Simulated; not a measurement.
# How long does CCSD(T) take for In3P2Cl3?

In3P2Cl3 has 8 atoms, and is taken here as neutral and with spin multiplicity 1. A run at the CCSD(T)/def2-SVP level (168 basis functions) took 13 s, on one NVIDIA H100 GPU and 2 threads of an AMD EPYC 7R13 (Zen 3), building on an earlier run. Every run below took under a minute.

Neighbour distances: In–Cl 2.72 to 2.98 Å, P–P 1.95 Å. No bond of normal length joins In3Cl3 and P2, which come within 3.04 Å. Single points, computed with an electronic-structure code. Settings: no search from other starts; core potential; started from an earlier run. Each run used one NVIDIA H100 GPU and 2 threads of an AMD EPYC 7R13 (Zen 3).

| Method | Basis | Energy (hartree) | Correlation energy (hartree) | HOMO–LUMO gap (eV) | Dipole (D) | Wall time | Notes |
| --- | --- | --- | --- | --- | --- | --- | --- |
| BLYP-D4 | def2-TZVP (335 functions) | −2634.00616 | – | 2.10 | – | 15 s |  |
| PBE-D4 | def2-TZVP (335 functions) | −2633.23505 | – | 2.05 | 2.11 | 15 s | also forces |
| r²SCAN-D4 | def2-TZVP (335 functions) | −2634.14138 | – | 2.25 | – | 15 s |  |
| PBE0-D4 | def2-TZVP (335 functions) | −2633.36817 | – | 3.50 | – | 16 s |  |
| B2PLYP | def2-TZVP (335 functions) | −2632.79404 | – | – | – | 14 s | 37 frozen orbitals |
| CCSD(T) | def2-SVP (168 functions) | −2628.17525 | −0.96156 | – | – | 13 s | 37 frozen orbitals |

No ratio to PBE-D4/def2-TZVP is drawn for the higher levels, since the runs differ in settings. A busy host probably lengthened these runs.

The CCSD(T)/def2-SVP run was launched with `dft run in.yaml --threads 2 --pin off --events-out ev --progress --plain --max-ram 32768MiB --backend cuda --devices 0, --max-vram 18GiB`.

Times are wall-clock times, each measured once on a host shared with other jobs, which makes it rough. Other jobs may have used the GPU too. The program was a development build of December 2026, and later builds may differ in speed. Results belong to these settings; their convergence is not shown here.
